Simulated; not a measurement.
# The cost of calculations on C5H5ClF2

C5H5ClF2 (SMILES FC=C1CC(F)(Cl)C1) has 13 atoms, and is taken here as neutral and with spin multiplicity 1. A run at the CCSD(T)/def2-SVP level (141 basis functions) needed 33 s, on 4 threads of an Arm Neoverse V2.

Neighbour distances: C–Cl 1.81 Å, C–F 1.35 to 1.36 Å, C–C 1.34 to 1.55 Å, C–H 1.10 to 1.11 Å. Single points, computed with an electronic-structure code. Hardware for each run: 4 threads of an Arm Neoverse V2.
- MP2 (def2-TZVPP, 329 functions; 12 frozen orbitals): 9.6 s; energy −852.22338 hartree, correlation energy −1.49047 hartree
- CCSD(T) (def2-SVP, 141 functions; 12 frozen orbitals): 33 s; energy −851.36996 hartree, correlation energy −1.25837 hartree

No cost ratio is given, since the runs differ in settings.

Another geometry was used too. Neighbour distances: C–Cl 1.78 Å, C–F 1.34 to 1.36 Å, C–C 1.32 to 1.54 Å, C–H 1.08 to 1.09 Å. Single point, run with an electronic-structure code. Settings: def2-SVP (141 functions); no search from other starts. r²SCAN-D4 took 2.0 s on 4 threads of an Arm Neoverse V2. Result: energy −852.70081 hartree.

The CCSD(T)/def2-SVP run was launched with `dft run input.yaml --threads 4 --pin off --max-ram 7830MiB --events-out events.jsonl --progress --plain --runs-dir runs`.

Each time is the wall time of a single run on a host shared with other jobs, which makes it rough. The program was a development build of December 2026, and later builds may differ in speed. Unless noted, its times include a search for a lower state from other starts. Results belong to these settings; their convergence is not shown here.
